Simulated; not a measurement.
# C5H6FNSe: results and run times by method

C5H6FNSe (SMILES N#CC1C[Se]CC1F) has 14 atoms, and is taken here as neutral and with spin multiplicity 1. A run at the CCSD(T)/def2-SVP level (160 basis functions) finished in 76 s, on 4 threads of an Arm Neoverse V1.

Neighbour distances include: C–Se 1.98 to 1.99 Å, C–F 1.38 Å, C–N 1.16 Å, C–C 1.47 to 1.54 Å. Single points, run with an electronic-structure code. Hardware for each run: 4 threads of an Arm Neoverse V1.
- MP2 (def2-TZVPP, 349 functions; 16 frozen orbitals): 16 s; energy −2748.20882 hartree, correlation energy −1.52318 hartree
- CCSD(T) (def2-SVP, 160 functions; 16 frozen orbitals): 76 s; energy −2747.31454 hartree, correlation energy −1.33129 hartree

No ratio is drawn from the two times, since the runs differ in settings.

Another geometry was used too. Neighbour distances include: C–Se 1.97 to 1.99 Å, C–F 1.37 Å, C–N 1.14 Å, C–C 1.45 to 1.54 Å. Single point, run with an electronic-structure code. Settings: def2-SVP (160 functions); no search from other starts. r²SCAN-D4 took 3.0 s on 4 threads of an Arm Neoverse V1. Result: energy −2749.52000 hartree.

The CCSD(T)/def2-SVP run was launched with `dft run input.yaml --threads 4 --pin off --max-ram 7830MiB --events-out events.jsonl --progress --plain --runs-dir runs`.

Each time is the wall time of a single run on a host shared with other jobs, which makes it rough. The program was a development build of December 2026, and later builds may differ in speed. Unless noted, its times include a search for a lower state from other starts. Results belong to these settings; their convergence is not shown here.
